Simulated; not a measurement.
The cost of calculations on NiAl48N48

The system is a supercell of composition NiAl48N48. A run at the HSE06 level (97 atoms, 1×1×1 shifted k mesh) took 2.8 min, on 8 threads of an Arm Neoverse V2.

Cell: 97 atoms, edges of 10.842, 10.842 and 10.035 Å, angles of 90°, 90° and 120°, 10.53 Å³ per atom. Single points with forces, run with an electronic-structure code. Settings: a 1×1×1 shifted k mesh; no spin polarisation. Hardware for each run: 8 threads of an Arm Neoverse V2.

Method  Basis                         Gap (eV)  Largest force (eV/Å)  Wall time
r²SCAN  PAW (an earlier set), 500 eV  3.05      0.193                 16 s
HSE06   PAW (an earlier set), 420 eV  4.20      0.231                 2.8 min

No cost ratio is given, since the runs differ in settings.

The HSE06 run was launched with:
    dft run input.yaml --threads 8 --pin off --max-ram 18841MiB --backend cpu --events-out ev --progress --plain --runs-dir out

Times are wall-clock times, each measured once on a shared host, where other jobs can slow it. The program was a development build of December 2026, and later builds may differ in speed. Gaps lie between the cell's highest filled and lowest empty level on the k mesh. The results hold for the settings shown, and need not be converged.
